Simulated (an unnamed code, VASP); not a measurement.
# The cost of calculations on Ba2Pb

The system is a crystal of composition Ba2Pb. A relaxation of cell and atoms at the r²SCAN+rVV10 level (9 atoms, 4×4×4 k mesh) needed 4.9 min in the unnamed code, on 4 threads of an Arm Neoverse V1.

Starting cell: 9 atoms, space group P-62m, edges of 5.326, 9.162 and 9.162 Å, angles of 60°, 90° and 90°, 43.02 Å³ per atom. Relaxation of cell and atoms, computed with the unnamed code. Settings: plane waves to 500 eV with PAW; a 4×4×4 k mesh; no spin polarisation. r²SCAN+rVV10 took 4.9 min on 4 threads of an Arm Neoverse V1. Result: relaxed volume 44.29 Å³/atom, no gap.

The cell is the same as at the start above. Single point with forces and stress, computed with VASP 6.6.1. Settings: plane waves to 500 eV with PAW (Ba_sv, Pb_d); a 4×4×4 k mesh; no spin polarisation; PBEsol. Result: pressure 0.2 GPa, largest force 0.006 eV/Å.

The r²SCAN+rVV10 run was launched with `dft run input.yaml --threads 4 --pin off --max-ram 4608MiB --backend cpu --events-out ev --progress --plain --runs-dir out`.

Each time is the wall time of a single run on a shared host, where other jobs can slow it. The times of the unnamed code are those of a development build of December 2026. Results belong to these settings; their convergence is not shown here.
